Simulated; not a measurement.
# Timings for Ta2N4S: PBE and r²SCAN

The system is a crystal of composition Ta2N4S. A run at the r²SCAN level (7 atoms, 6×10×6 k mesh) needed 96 s, on 1 thread of an Intel Xeon at 2.5 GHz (Skylake/Cascade Lake). Every run below took under ten minutes.

Cell: 7 atoms, space group P2/m, edges of 5.497, 3.090 and 6.256 Å, angles of 90°, 105.1° and 90°, 14.66 Å³ per atom. Single points with forces and stress, run with an electronic-structure code. Settings: a 6×10×6 k mesh; no spin polarisation. Each one ran with 1 thread of an Intel Xeon at 2.5 GHz (Skylake/Cascade Lake).
- PBE (plane waves to 420 eV with PAW; also bands on a path, DOS, Bader charges and populations): 5.8 min; no gap, pressure 0.0 GPa, largest force 0.004 eV/Å
- r²SCAN (plane waves to 500 eV with PAW): 96 s; no gap, pressure −3.4 GPa, largest force 0.337 eV/Å

No ratio is drawn from the two times, since the runs differ in settings.

The r²SCAN run was launched with `dft run input.yaml --threads 1 --pin off --max-ram 2560MiB --backend cpu --events-out ev --progress --plain --runs-dir out`.

Times are wall-clock times, each measured once on a shared host, where other jobs can slow it. The times of the program are those of a development build of December 2026. Results belong to these settings; their convergence is not shown here.
